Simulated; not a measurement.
# Timings for CHOSe: PBE, CCSD(T) and more

CHOSe (SMILES [O]C=[Se]) has 4 atoms, and is taken here as neutral and with spin multiplicity 2. A run at the CCSD(T)/def2-TZVPP level (124 basis functions) took 27 s, on 2 threads of an Arm Neoverse V2. Every run below took under a minute.

Neighbour distances: C–Se 1.92 Å, C–O 1.19 Å, C–H 1.11 Å. Single points, computed with an electronic-structure code. Settings: def2-TZVPP (124 functions); unrestricted. Each one ran with 2 threads of an Arm Neoverse V2.
- PBE-D4: 6.0 s; energy −2515.00909 hartree
- r²SCAN-D4: 15 s; energy −2515.41919 hartree
- B3LYP-D4: 4.9 s; energy −2515.52833 hartree
- PBE0-D4: 4.5 s; energy −2515.07849 hartree
- ωB97M-V: 23 s; energy −2515.31741 hartree
- CCSD(T) (11 frozen orbitals): 27 s; energy −2513.83811 hartree, correlation energy −0.66329 hartree

No ratio to PBE-D4 is drawn for the higher levels, because of different settings or searches for a lower state.

The CCSD(T) run was launched with `dft run in.yaml --threads 2 --pin off --events-out ev --progress --plain --max-ram 4352MiB`.

Times are wall-clock times, each measured once on a host shared with other jobs, which makes it rough. The program was a development build of December 2026, and later builds may differ in speed. Unless noted, its times include a search for a lower state from other starts. Results belong to these settings; their convergence is not shown here.
